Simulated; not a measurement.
# C22H24Se3Si2: results and run times by method

C22H24Se3Si2 has 51 atoms, and is taken here with a charge of +1 and with spin multiplicity 2. A run at the PBE0-D4/def2-TZVP level (1044 basis functions) finished in 53 s, on one NVIDIA H100 GPU and 2 threads of an AMD EPYC 7R13 (Zen 3).

Neighbour distances: C–Se 1.89 to 1.90 Å, Si–C 1.85 to 1.89 Å, C–C 1.24 to 1.44 Å, C–H 1.10 to 1.11 Å. Single points, run with an electronic-structure code. Settings: def2-TZVP (1044 functions); unrestricted; no search from other starts; density fitting. Each run used one NVIDIA H100 GPU and 2 threads of an AMD EPYC 7R13 (Zen 3).

| Method | Energy (hartree) | Wall time | Notes |
| --- | --- | --- | --- |
| PBE-D4 | −8634.08137 | 18 s | started from an earlier run |
| PBE0-D4 | −8634.41894 | 53 s |  |

No cost ratio is given, since the runs differ in settings.

The PBE0-D4 run was launched with `dft run in.yaml --threads 2 --pin off --events-out ev --progress --plain --max-ram 32768MiB --backend cuda --devices 0, --max-vram 18GiB`.

Times are wall-clock times, each measured once on a host shared with other jobs, which makes it rough. Other jobs may have used the GPU too. The times of the program are those of a development build of December 2026. Results belong to these settings; their convergence is not shown here.
